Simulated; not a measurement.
# How long does r²SCAN take for PdO2?

The system is a crystal of composition PdO2. A relaxation of cell and atoms at the r²SCAN level (6 atoms, 8×8×12 k mesh) needed 67 s, on 1 thread of an Intel Xeon 6975P-C (Granite Rapids).

Starting cell: 6 atoms, space group P4_2/mnm, edges of 4.565, 4.565 and 3.193 Å, angles of 90°, 11.09 Å³ per atom. Relaxations of cell and atoms, run with an electronic-structure code. Settings: an 8×8×12 k mesh; no spin polarisation.
- PBE (plane waves to 420 eV with PAW): 40 s on 1 thread of an Arm Neoverse V2; relaxed volume 11.09 Å³/atom, no gap
- r²SCAN (plane waves to 500 eV with PAW): 67 s on 1 thread of an Intel Xeon 6975P-C (Granite Rapids); relaxed volume 10.69 Å³/atom, no gap

No cost ratio is given, since the runs differ in hardware and settings.

The r²SCAN run was launched with `dft run input.yaml --threads 1 --pin off --max-ram 2560MiB --backend cpu --events-out ev --progress --plain --runs-dir out`.

Each time is the wall time of a single run on a host shared with other jobs, which makes it rough. The times of the program are those of a development build of December 2026. Results belong to these settings; their convergence is not shown here.
